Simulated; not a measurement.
# Cs2AgF4: results and run times by method

The system is a crystal of composition Cs2AgF4. A run at the r²SCAN level (14 atoms, 6×6×5 k mesh) took 90 s, on 1 thread of an Intel Xeon 6975P-C (Granite Rapids). Every run below took under five minutes.

Cell: 14 atoms, space group Cmce, edges of 7.836, 7.836 and 6.434 Å, angles of 90°, 90° and 48.5°, 21.13 Å³ per atom. Single points with forces, stress, populations and field gradients, run with an electronic-structure code. Settings: a 6×6×5 k mesh; no spin polarisation. Each run used 1 thread of an Intel Xeon 6975P-C (Granite Rapids).

| Method | Basis | Gap (eV) | Pressure (GPa) | Largest force (eV/Å) | Wall time |
| --- | --- | --- | --- | --- | --- |
| PBE | PAW, 420 eV | none | 2.4 | 0.355 | 47 s |
| r²SCAN | PAW, 500 eV | none | 0.1 | 0.212 | 90 s |

No ratio is drawn from the two times, since the runs differ in settings.

The r²SCAN run was launched with `dft run input.yaml --threads 1 --pin off --max-ram 2560MiB --backend cpu --events-out ev --progress --plain --runs-dir out`.

Each time is the wall time of a single run on a shared host, where other jobs can slow it. The times of the program are those of a development build of December 2026. The results hold for the settings shown, and need not be converged.
